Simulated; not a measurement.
# TaPbSe2: results and run times by method

The system is a crystal of composition TaPbSe2. A relaxation of cell and atoms at the r²SCAN level (4 atoms, 15×15×6 k mesh) took 3.2 min, on 1 thread of an Intel Xeon Platinum 8488C (Sapphire Rapids). Every run below took under five minutes.

Starting cell: 4 atoms, space group P-6m2, edges of 3.469, 3.469 and 9.413 Å, angles of 90°, 90° and 120°, 24.52 Å³ per atom. Relaxations of cell and atoms, run with an electronic-structure code. Settings: a 15×15×6 k mesh; no spin polarisation.

| Method | Basis | Relaxed volume (Å³/atom) | Gap (eV) | Wall time | Hardware | Notes |
| --- | --- | --- | --- | --- | --- | --- |
| PBE | PAW, 420 eV | 24.93 | none | 1.8 min | 1 thread, Intel Xeon 6975P-C (Granite Rapids) | also fields on a grid |
| r²SCAN | PAW, 500 eV | 24.52 | none | 3.2 min | 1 thread, Intel Xeon Platinum 8488C (Sapphire Rapids) |  |

No ratio is drawn from the two times, since the runs differ in hardware and settings.

The r²SCAN run was launched with `dft run input.yaml --threads 1 --pin off --max-ram 2560MiB --backend cpu --events-out ev --progress --plain --runs-dir out`.

Each time is the wall time of a single run on a shared host, where other jobs can slow it. The program was a development build of December 2026, and later builds may differ in speed. The results hold for the settings shown, and need not be converged.
